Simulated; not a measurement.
# What PBE and CCSD(T) cost for Ge2Te2

Ge2Te2 has 4 atoms, and is taken here with a charge of +1 and with spin multiplicity 2. A run at the CCSD(T)/def2-SVP level (116 basis functions) took 21 s, on 4 threads of an Arm Neoverse V2, building on an earlier run.

Neighbour distances: Ge–Te 2.64 Å. Single points, computed with an electronic-structure code. Settings: unrestricted; no search from other starts; core potential. Hardware for each run: 4 threads of an Arm Neoverse V2.

| Method | Basis | Energy (hartree) | Correlation energy (hartree) | Wall time | Notes |
| --- | --- | --- | --- | --- | --- |
| PBE-D4 | def2-TZVP (196 functions) | −4689.27816 | – | 12 s | started from an earlier run |
| r²SCAN-D4 | def2-TZVP (196 functions) | −4690.08195 | – | 24 s | started from an earlier run |
| PBE0-D4 | def2-TZVP (196 functions) | −4689.39795 | – | 19 s |  |
| CCSD(T) | def2-SVP (116 functions) | −4684.69524 | −0.67360 | 21 s | 26 frozen orbitals; started from an earlier run |

No ratio to PBE-D4/def2-TZVP is drawn for r²SCAN-D4/def2-TZVP, PBE0-D4/def2-TZVP or CCSD(T)/def2-SVP, because of different settings or a start from an earlier run.

The CCSD(T)/def2-SVP run was launched with `dft run in.yaml --threads 4 --pin off --events-out ev --progress --plain --max-ram 4787MiB`.

Each time is the wall time of a single run on a host shared with other jobs, which makes it rough. The program was a development build of December 2026, and later builds may differ in speed. The results hold for the settings shown, and need not be converged.
